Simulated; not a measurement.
# Timings for C3MgO: HF and r²SCAN

C3MgO (SMILES [C-]#C[C]1[O][Mg]1) has 5 atoms, and is taken here with a charge of −1 and with spin multiplicity 2. A run at the r²SCAN-D4/def2-SVPD level (104 basis functions) took 6.0 s, on 2 threads of an Intel Xeon at 2.5 GHz (Skylake/Cascade Lake). Every run below took under ten seconds.

Neighbour distances: Mg–O 2.11 Å, Mg–C 2.10 Å, C–O 1.28 Å, C–C 1.26 to 1.36 Å. Single points, computed with an electronic-structure code. Settings: unrestricted. Each one ran with 2 threads of an Intel Xeon at 2.5 GHz (Skylake/Cascade Lake).

| Method | Basis | Energy (hartree) | Wall time | Notes |
| --- | --- | --- | --- | --- |
| r²SCAN-D4 | def2-SVPD (104 functions) | −389.18596 | 6.0 s | no search from other starts |
| HF | STO-3G (29 functions) | −382.74907 | 2.0 s |  |

No ratio is drawn from the two times, since the runs differ in settings. ⟨S²⟩ of the unrestricted determinant reaches 1.30, against 0.75 for a pure spin state.

The r²SCAN-D4/def2-SVPD run was launched with `dft run input.yaml --threads 2 --pin off --max-ram 4350MiB --events-out events.jsonl --progress --plain --runs-dir runs`.

Each time is the wall time of a single run on a shared host, where other jobs can slow it. The times of the program are those of a development build of December 2026. Unless noted, its times include a search for a lower state from other starts. Results belong to these settings; their convergence is not shown here.
